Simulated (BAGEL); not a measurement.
# The cost of calculations on C2HF2S

C2HF2S (SMILES FC(F)=C[S-]) has 6 atoms, and is taken here with a charge of −1 and with spin multiplicity 1. A run at the B3LYP/6-31G* level (76 basis functions) finished in 6.3 s in BAGEL, on 1 thread of an Arm Neoverse V2.

Neighbour distances: C–S 1.70 Å, C–F 1.35 to 1.38 Å, C–C 1.33 Å, C–H 1.09 Å. Single points, run with BAGEL 1.2.2. Settings: 6-31G* (76 functions); density fitting with qzvpp-jkfit. Each run used 1 thread of an Arm Neoverse V2.

| Method | Energy (hartree) | HOMO–LUMO gap (eV) | Wall time |
| --- | --- | --- | --- |
| HF | −672.67887 | 12.54 | 1.3 s |
| B3LYP | −674.67550 | 5.71 | 6.3 s |
| PBE0 | −674.24767 | 6.14 | 6.0 s |

No ratio to HF is drawn for B3LYP or PBE0, because of a very short run. The highest filled level lies above zero in at least one run, where the extra charge is then held only by the finite basis.

The B3LYP run was launched with `BAGEL_NUM_THREADS=1 BAGEL job.json > job.out`.

Times are wall-clock times, each measured once on a shared host, where other jobs can slow it. The results hold for the settings shown, and need not be converged.
